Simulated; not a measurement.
# How long does CCSD(T) take for C5H7O?

C5H7O (SMILES C=C(C)CC#[O+]) has 13 atoms, and is taken here with a charge of +1 and with spin multiplicity 1. A run at the CCSD(T)/def2-SVP level (119 basis functions) finished in 13 s, on 2 threads of an Intel Xeon.

Neighbour distances: C–O 1.12 Å, C–C 1.34 to 1.54 Å, C–H 1.09 to 1.11 Å. Single points, computed with an electronic-structure code. Hardware for each run: 2 threads of an Intel Xeon.

| Method | Basis | Energy (hartree) | Correlation energy (hartree) | Wall time | Notes |
| --- | --- | --- | --- | --- | --- |
| MP2 | def2-TZVPP (284 functions) | −269.10997 | −1.02065 | 11 s | 6 frozen orbitals |
| CCSD(T) | def2-SVP (119 functions) | −268.70081 | −0.92116 | 13 s | 6 frozen orbitals |

No cost ratio is given, since the runs differ in settings.

Another geometry was used too. Neighbour distances: C–O 1.12 Å, C–C 1.32 to 1.57 Å, C–H 1.08 to 1.10 Å. Single point, run with an electronic-structure code. Settings: def2-SVP (119 functions); no search from other starts. r²SCAN-D4 took 2.4 s on 2 threads of an Intel Xeon. Result: energy −269.28202 hartree.

The CCSD(T)/def2-SVP run was launched with `dft run input.yaml --threads 2 --pin off --max-ram 4350MiB --events-out events.jsonl --progress --plain --runs-dir runs`.

Each time is the wall time of a single run on a host shared with other jobs, which makes it rough. The times of the program are those of a development build of December 2026. Unless noted, its times include a search for a lower state from other starts. The results hold for the settings shown, and need not be converged.
